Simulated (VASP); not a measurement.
# How long does r²SCAN take for Pb?

The system is a crystal of composition Pb. A relaxation of cell and atoms at the r²SCAN level (8 atoms, 6×6×6 k mesh) took 47 min in VASP, with 1 MPI rank on an AMD EPYC (Zen 5).

Starting cell: 8 atoms, space group Pm-3n, edges of 6.315 Å, angles of 90°, 31.47 Å³ per atom. Relaxations of cell and atoms, run with VASP 6.6.1. Settings: plane waves to 600 eV with PAW (Pb_d); a 6×6×6 k mesh; no spin polarisation. Each run used 1 MPI rank on an AMD EPYC (Zen 5).
- PBEsol: 14 min; relaxed volume 30.74 Å³/atom, no gap
- r²SCAN: 47 min; relaxed volume 31.95 Å³/atom, no gap

No cost ratio is given, since the runs differ in settings. The cell relaxes to 31.95 Å³ per atom with r²SCAN, against 30.74 with PBEsol. The time of r²SCAN includes a first step with PBE, which took 3.5 min.

Each step of the r²SCAN run was launched with `mpirun -np 1 vasp_std > vasp.out`.

Each time is the wall time of a single run on a shared host, where other jobs can slow it. Results belong to these settings; their convergence is not shown here.
